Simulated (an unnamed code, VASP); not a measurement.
# Cs2PtBr6 at 2 levels of theory: results, times and hardware

The system is a crystal of composition Cs2PtBr6. A relaxation of cell and atoms at the r²SCAN+rVV10 level (9 atoms, 6×6×6 k mesh) finished in 4.9 min in the unnamed code, on 4 threads of an Intel Xeon at 2.5 GHz (Skylake/Cascade Lake).

Starting cell: 9 atoms, space group P-3m1, edges of 7.393, 7.393 and 6.606 Å, angles of 90°, 90° and 120°, 34.74 Å³ per atom. Relaxation of cell and atoms, computed with the unnamed code. Settings: plane waves to 500 eV with PAW; a 6×6×6 k mesh; no spin polarisation. r²SCAN+rVV10 took 4.9 min on 4 threads of an Intel Xeon at 2.5 GHz (Skylake/Cascade Lake). Result: relaxed volume 33.12 Å³/atom, gap 1.59 eV.

The cell is the same as at the start above. Single point with forces, stress and fields on a grid, run with VASP 6.6.1. Settings: plane waves to 500 eV with PAW (Br, Cs_sv, Pt); a 6×6×4 k mesh; no spin polarisation. PBEsol result: gap 1.42 eV, pressure 0.0 GPa, largest force 0.007 eV/Å.

The r²SCAN+rVV10 run was launched with `dft run input.yaml --threads 4 --pin off --max-ram 4608MiB --backend cpu --events-out ev --progress --plain --runs-dir out`.

Times are wall-clock times, each measured once on a host shared with other jobs, which makes it rough. The unnamed code was a development build of December 2026, and later builds may differ in speed. Gaps are read on the k mesh, which can miss the band edges. The results hold for the settings shown, and need not be converged.
